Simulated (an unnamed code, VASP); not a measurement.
Be2RhNi: results and run times by method

The system is a crystal of composition Be2RhNi. A relaxation of cell and atoms at the r²SCAN level (4 atoms, 14×14×14 k mesh) finished in 29 s in the unnamed code, on 1 thread of an Intel Xeon Platinum 8488C (Sapphire Rapids).

Starting cell: 4 atoms, space group Fm-3m, edges of 3.816 Å, angles of 60°, 9.83 Å³ per atom. Relaxation of cell and atoms, run with the unnamed code. Settings: plane waves to 500 eV with PAW; a 14×14×14 k mesh; no spin polarisation. r²SCAN took 29 s on 1 thread of an Intel Xeon Platinum 8488C (Sapphire Rapids). Result: relaxed volume 9.62 Å³/atom, no gap.

The cell is the same as at the start above. Single point, computed with VASP 6.6.1. Settings: plane waves to 600 eV with PAW (Be, Ni, Rh_pv); a 6×6×6 k mesh; no spin polarisation; PBE. Result: no gap, pressure 0.1 GPa.

The r²SCAN run was launched with:
    dft run input.yaml --threads 1 --pin off --max-ram 2560MiB --backend cpu --events-out ev --progress --plain --runs-dir out

Times are wall-clock times, each measured once on a shared host, where other jobs can slow it. The unnamed code was a development build of December 2026, and later builds may differ in speed. The results hold for the settings shown, and need not be converged.
